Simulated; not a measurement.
# GeH: results and run times by method

GeH has 2 atoms, and is taken here as neutral and with spin multiplicity 6, which need not be its ground state. A run at the full CI/cc-pVTZ level (57 basis functions) took 25 s, on 1 thread of an Arm Neoverse V1. Every run below took under a minute.

Neighbour distances: Ge–H 1.57 Å. Single points, computed with an electronic-structure code.

| Method | Basis | Energy (hartree) | Correlation energy (hartree) | Dipole (D) | Wall time | Hardware | Notes |
| --- | --- | --- | --- | --- | --- | --- | --- |
| PBE | cc-pVQZ (98 functions) | −2076.79223 | – | – | 4.1 s | 1 × NVIDIA H100 + 2 threads, AMD EPYC 7R13 (Zen 3) | unrestricted |
| r²SCAN | cc-pVQZ (98 functions) | −2077.11593 | – | 1.27 | 6.5 s | 1 × NVIDIA H100 + 2 threads, AMD EPYC 7R13 (Zen 3) | unrestricted; also forces |
| HF | cc-pVQZ (98 functions) | −2075.57583 | – | – | 0.79 s | 1 thread, AMD EPYC 7R13 (Zen 3) | unrestricted |
| B3LYP | cc-pVQZ (98 functions) | −2077.14500 | – | – | 4.1 s | 1 × NVIDIA H100 + 2 threads, AMD EPYC 7R13 (Zen 3) | unrestricted |
| ωB97M-V | cc-pVQZ (98 functions) | −2076.98858 | – | 1.18 | 6.0 s | 1 × NVIDIA H100 + 2 threads, AMD EPYC 7R13 (Zen 3) | unrestricted; also forces |
| ωB97X-V | cc-pVQZ (98 functions) | −2076.90331 | – | – | 3.4 s | 1 × NVIDIA H100 + 2 threads, AMD EPYC 7R13 (Zen 3) | unrestricted |
| B2PLYP | cc-pVQZ (98 functions) | −2076.69780 | – | – | 6.0 s | 1 × NVIDIA H100 + 2 threads, AMD EPYC 7R13 (Zen 3) | 14 frozen orbitals; unrestricted |
| MP2 | cc-pVTZ (57 functions) | −2075.59122 | −0.02226 | – | 0.90 s | 1 thread, Arm Neoverse V1 | 14 frozen orbitals; restricted open-shell; also forces |
| RPA@PBE | cc-pVQZ (98 functions) | −2075.67023 | −0.11118 | – | 8.0 s | 1 × NVIDIA H100 + 2 threads, AMD EPYC 7R13 (Zen 3) | 14 frozen orbitals; unrestricted |
| CCSD(T) | cc-pVQZ (98 functions) | −2075.60790 | −0.03205 | – | 14 s | 1 thread, AMD EPYC 7R13 (Zen 3) | 14 frozen orbitals; unrestricted; also forces |
| CCSDT | pcseg-2 (57 functions) | −2075.57186 | −0.03049 | – | 19 s | 1 thread, Arm Neoverse V1 | 14 frozen orbitals; restricted open-shell; no search from other starts; also forces |
| CCSDT(Q) | cc-pVQZ (98 functions) | −2075.60806 | −0.03221 | – | 4.8 s | 1 × NVIDIA H100 + 2 threads, AMD EPYC 7R13 (Zen 3) | 14 frozen orbitals; unrestricted |
| full CI | cc-pVTZ (57 functions) | −2075.59924 | – | – | 25 s | 1 thread, Arm Neoverse V1 | 14 frozen orbitals; restricted open-shell |

No ratio to PBE/cc-pVQZ is drawn for the higher levels, because of different hardware or settings or searches for a lower state. CCSDT(Q)/cc-pVQZ lies 0.16 millihartree below CCSD(T)/cc-pVQZ.

The full CI/cc-pVTZ run was launched with `dft run in.yaml --threads 1 --pin off --events-out ev --progress --plain --max-ram 2393MiB`.

Times are wall-clock times, each measured once on a shared host, where other jobs can slow it. Other jobs may have used the GPU too. The times of the program are those of a development build of December 2026. Unless noted, its times include a search for a lower state from other starts. Results belong to these settings; their convergence is not shown here.
